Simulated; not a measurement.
# Timings for C4H6BNO: HF and r²SCAN

C4H6BNO (SMILES NC1=CC=C(O)B1) has 13 atoms, and is taken here as neutral and with spin multiplicity 1. A run at the r²SCAN-D4/def2-SVP level (128 basis functions) needed 1.5 s, on 2 threads of an Intel Xeon 6975P-C (Granite Rapids). Every run below took under ten seconds.

Neighbour distances include: C–O 1.38 Å, C–N 1.38 Å, C–C 1.35 to 1.47 Å, B–C 1.55 to 1.60 Å. Single points, computed with an electronic-structure code. Each one ran with 2 threads of an Intel Xeon 6975P-C (Granite Rapids).

| Method | Basis | Energy (hartree) | HOMO–LUMO gap (eV) | Wall time | Notes |
| --- | --- | --- | --- | --- | --- |
| r²SCAN-D4 | def2-SVP (128 functions) | −310.38383 | 0.55 | 1.5 s | no search from other starts |
| HF | STO-3G (41 functions) | −304.97087 | – | 0.18 s |  |

No cost ratio is given, since the runs differ in settings.

The r²SCAN-D4/def2-SVP run was launched with `dft run input.yaml --threads 2 --pin off --max-ram 5220MiB --events-out events.jsonl --progress --plain --runs-dir runs`.

Each time is the wall time of a single run on a shared host, where other jobs can slow it. The program was a development build of December 2026, and later builds may differ in speed. Unless noted, its times include a search for a lower state from other starts. Results belong to these settings; their convergence is not shown here.
